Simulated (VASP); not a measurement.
# The cost of calculations on Mg3Cd2Te3

The system is a crystal of composition Mg3Cd2Te3. A run at the r²SCAN level (8 atoms, 8×8×4 k mesh) finished in 22 min in VASP, with 1 MPI rank on an AMD EPYC (Zen 5).

Cell: 8 atoms, space group P4/mmm, edges of 4.179, 4.179 and 12.779 Å, angles of 90°, 27.89 Å³ per atom. Single points with forces, stress and fields on a grid, run with VASP 6.6.1. Settings: an 8×8×4 k mesh; no spin polarisation.
- PBE (plane waves to 520 eV with PAW (Cd, Mg, Te)): 2.6 min with 1 MPI rank on an AMD EPYC 9R45 (Zen 5); no gap, pressure 0.0 GPa, largest force 0.004 eV/Å
- r²SCAN (plane waves to 660 eV with PAW (Cd, Mg, Te)): 22 min with 1 MPI rank on an AMD EPYC (Zen 5); no gap, pressure −0.9 GPa, largest force 0.067 eV/Å

No ratio is drawn from the two times, since the runs differ in hardware and settings. The time of r²SCAN includes a first step with PBE, which took 5.0 min.

Each step of the r²SCAN run was launched with `mpirun -np 1 vasp_std > vasp.out`.

Times are wall-clock times, each measured once on a shared host, where other jobs can slow it. The results hold for the settings shown, and need not be converged.
